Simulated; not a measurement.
# The cost of calculations on NbInO3

The system is a crystal of composition NbInO3. A run at the r²SCAN level (10 atoms, 6×6×6 k mesh) finished in 37 s, on 1 thread of an Arm Neoverse V1.

Cell: 10 atoms, space group P6/mmm, edges of 5.504, 5.504 and 7.029 Å, angles of 90°, 90° and 120°, 18.44 Å³ per atom. Single points with forces and stress, run with an electronic-structure code. Settings: no spin polarisation. Each one ran with 1 thread of an Arm Neoverse V1.

| Method | Basis | k mesh | Gap (eV) | Pressure (GPa) | Largest force (eV/Å) | Wall time |
| --- | --- | --- | --- | --- | --- | --- |
| PBE | PAW, 420 eV | 6×6×4 | none | 0.0 | 0.009 | 10 s |
| r²SCAN | PAW, 500 eV | 6×6×6 | none | −2.7 | 0.196 | 37 s |

No ratio is drawn from the two times, since the runs differ in settings.

The r²SCAN run was launched with `dft run input.yaml --threads 1 --pin off --max-ram 2560MiB --backend cpu --events-out ev --progress --plain --runs-dir out`.

Each time is the wall time of a single run on a host shared with other jobs, which makes it rough. The program was a development build of December 2026, and later builds may differ in speed. Results belong to these settings; their convergence is not shown here.
